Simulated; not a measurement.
# The cost of calculations on MoPd3Sb4

The system is a crystal of composition MoPd3Sb4. A relaxation of cell and atoms at the r²SCAN+rVV10 level (8 atoms, 6×6×6 k mesh) took 99 s, on 4 threads of an Arm Neoverse V1.

Starting cell: 8 atoms, space group I4/mmm, edges of 6.691 Å, angles of 131.6°, 131.6° and 70.9°, 20.50 Å³ per atom. Relaxation of cell and atoms, run with an electronic-structure code. Further output: fields on a grid. Settings: plane waves to 500 eV with PAW; a 6×6×6 k mesh; no spin polarisation. r²SCAN+rVV10 took 99 s on 4 threads of an Arm Neoverse V1. Result: relaxed volume 20.80 Å³/atom, no gap.

Starting cell: 8 atoms, space group I4/mmm, edges of 7.320 Å, angles of 132°, 132° and 70.3°, 26.56 Å³ per atom. Relaxation of cell and atoms, computed with an electronic-structure code. Further output: fields on a grid. Settings: plane waves to 420 eV with PAW; a 6×6×6 k mesh; no spin polarisation. PBEsol took 56 s on 4 threads of an Arm Neoverse V1. Result: relaxed volume 20.50 Å³/atom, no gap.

The r²SCAN+rVV10 run was launched with `dft run input.yaml --threads 4 --pin off --max-ram 4608MiB --backend cpu --events-out ev --progress --plain --runs-dir out`.

Times are wall-clock times, each measured once on a host shared with other jobs, which makes it rough. The times of the program are those of a development build of December 2026. The results hold for the settings shown, and need not be converged.
